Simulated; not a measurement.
# The cost of calculations on PtIn4Se

The system is a crystal of composition PtIn4Se. A run at the r²SCAN level (6 atoms, 12×12×4 k mesh) needed 79 s, on 1 thread of an Intel Xeon Platinum 8259CL (Cascade Lake).

Cell: 6 atoms, space group P-3m1, edges of 4.013, 4.013 and 11.291 Å, angles of 90°, 90° and 120°, 26.24 Å³ per atom. Single points with forces and stress, computed with an electronic-structure code. Settings: a 12×12×4 k mesh; no spin polarisation. Each run used 1 thread of an Intel Xeon Platinum 8259CL (Cascade Lake).
- PBE (plane waves to 420 eV with PAW; also bands on a path, DOS, Bader charges, populations and fields on a grid): 2.9 min; no gap, pressure 0.0 GPa, largest force 0.004 eV/Å
- r²SCAN (plane waves to 500 eV with PAW): 79 s; no gap, pressure −2.0 GPa, largest force 0.160 eV/Å

No cost ratio is given, since the runs differ in settings.

The r²SCAN run was launched with `dft run input.yaml --threads 1 --pin off --max-ram 2560MiB --backend cpu --events-out ev --progress --plain --runs-dir out`.

Times are wall-clock times, each measured once on a host shared with other jobs, which makes it rough. The program was a development build of December 2026, and later builds may differ in speed. The results hold for the settings shown, and need not be converged.
